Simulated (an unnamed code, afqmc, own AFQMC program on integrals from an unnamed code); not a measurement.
# Ge2SiH6 at 14 levels of theory: results, times and hardware

Ge2SiH6 (SMILES [SiH2]1[GeH2][GeH2]1) has 9 atoms, and is taken here as neutral and with spin multiplicity 1. A run at the CCSD(T)/def2-TZVPP level (222 basis functions) needed 80 s in the unnamed code, on 4 threads of an Intel Xeon at 2.8 GHz.

Neighbour distances: Ge–Ge 2.44 Å, Ge–Si 2.38 Å, Ge–H 1.53 Å, Si–H 1.48 Å. Single points, computed with the unnamed code. Hardware for each run: 4 threads of an Intel Xeon at 2.8 GHz.

| Method | Basis | Energy (hartree) | Correlation energy (hartree) | HOMO–LUMO gap (eV) | Dipole (D) | Wall time | Notes |
| --- | --- | --- | --- | --- | --- | --- | --- |
| LDA | def2-TZVPP (222 functions) | −4439.56265 | – | 4.29 | – | 1.4 s |  |
| revPBE-D4 | def2-TZVPP (222 functions) | −4446.72506 | – | 4.30 | – | 2.1 s |  |
| B97M-V | def2-TZVPP (222 functions) | −4446.23961 | – | 4.58 | – | 6.5 s |  |
| r²SCAN-D4 | def2-TZVPP (222 functions) | −4447.04255 | – | 4.67 | 0.11 | 4.5 s | also forces |
| HSE06-D4 | def2-TZVPP (222 functions) | −4446.43807 | – | 5.25 | – | 3.9 s |  |
| PBE0-D4 | def2-TZVPP (222 functions) | −4446.44469 | – | 6.01 | – | 3.5 s |  |
| r²SCAN0-D4 | def2-TZVPP (222 functions) | −4447.00144 | – | 6.23 | – | 5.5 s |  |
| PBE-QIDH | def2-TZVPP (222 functions) | −4445.69423 | – | – | – | 5.5 s | 23 frozen orbitals |
| MP2 | def2-QZVPP (428 functions) | −4444.40265 | −1.17983 | – | – | 22 s | 23 frozen orbitals |
| RPA@PBE | def2-TZVPP (222 functions) | −4444.13871 | −1.08005 | – | – | 3.8 s | 23 frozen orbitals |
| CCSD(T) | def2-TZVPP (222 functions) | −4443.83531 | −0.70480 | – | – | 80 s | 23 frozen orbitals |

With matching settings and hardware, PBE-QIDH/def2-TZVPP took about 4.1 times as long as LDA/def2-TZVPP, RPA@PBE/def2-TZVPP about 2.8 times and CCSD(T)/def2-TZVPP about 59 times. No ratio to LDA/def2-TZVPP is drawn for r²SCAN-D4/def2-TZVPP or MP2/def2-QZVPP, since the runs differ in settings.

Another geometry was used too. Neighbour distances: Ge–Ge 2.44 Å, Ge–Si 2.39 Å, Ge–H 1.53 Å, Si–H 1.49 Å. Single point, run with afqmc (an in-house AFQMC program). Settings: def2-TZVP (169 functions); 18 correlated electrons; integrals made beforehand; AFQMC/HF (phaseless, with the HF trial state; statistical error 1.27 millihartree). Result: energy −4443.55081 hartree.

The geometry is the same as just above. Single points, run with the unnamed code.

| Method | Basis | Energy (hartree) | Correlation energy (hartree) | Wall time | Hardware | Notes |
| --- | --- | --- | --- | --- | --- | --- |
| PBE | def2-TZVP (169 functions) | −4446.29447 | – | 7.0 s | 1 thread, AMD EPYC 7R13 (Zen 3) | unrestricted |
| HF | def2-TZVP (169 functions) | −4443.12946 | – | 2.5 s | 1 × NVIDIA H100 + 1 thread, AMD EPYC 7R13 (Zen 3) | unrestricted |
| CCSD(T) | def2-TZVPP (222 functions) | −4443.56141 | −0.43094 | 6.0 s | 1 × NVIDIA H100 + 1 thread, AMD EPYC 7R13 (Zen 3) | 33 frozen orbitals |

No ratio to PBE/def2-TZVP is drawn for CCSD(T)/def2-TZVPP, since the runs differ in hardware and settings.

The CCSD(T)/def2-TZVPP (CPU) run was launched with `dft run in.yaml --threads 4 --pin off --events-out ev --progress --plain --max-ram 10444MiB`.

Times are wall-clock times, each measured once on a shared host, where other jobs can slow it. Other jobs may have used the GPU too. The times of the unnamed code are those of a development build of December 2026. Unless noted, its times include a search for a lower state from other starts. The results hold for the settings shown, and need not be converged.
